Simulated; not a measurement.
# Zn15Te17: results and run times by method

The system is a supercell of composition Zn15Te17 with a charge of −1 per cell. A run at the HSE06 level (32 atoms, 1×1×1 shifted k mesh) finished in 6.6 min, on 8 threads of an Arm Neoverse V2, building on an earlier run. Every run below took under ten minutes.

Cell: 32 atoms, edges of 10.593 Å, angles of 109.5°, 28.60 Å³ per atom. Single points with forces, computed with an electronic-structure code. Settings: a 1×1×1 shifted k mesh; spin-polarised; total moment held. Each run used 8 threads of an Arm Neoverse V2.
- PBE (plane waves to 550 eV with PAW (an earlier set)): 26 s; gap 0.40 eV, largest force 0.010 eV/Å, net moment 1.00 μB
- r²SCAN (plane waves to 500 eV with PAW (an earlier set)): 35 s; gap 0.73 eV, largest force 0.241 eV/Å, net moment 1.00 μB
- HSE06 (plane waves to 420 eV with PAW (an earlier set); started from an earlier run; also populations, field gradients and analysis of states): 6.6 min; largest force 0.252 eV/Å

No ratio to PBE is drawn for r²SCAN or HSE06, since the runs differ in settings. At one k point in this cell, the results of HSE06 may be off.

The HSE06 run was launched with `dft run input.yaml --threads 8 --pin off --max-ram 18841MiB --backend cpu --events-out ev --progress --plain --runs-dir out`.

Times are wall-clock times, each measured once on a host shared with other jobs, which makes it rough. The program was a development build of December 2026, and later builds may differ in speed. With spin, its times can include a search for a lower state. Gaps lie between the cell's highest filled and lowest empty level on the k mesh. The 1×1×1 mesh is coarse, and a denser one would cost more. Results belong to these settings; their convergence is not shown here.
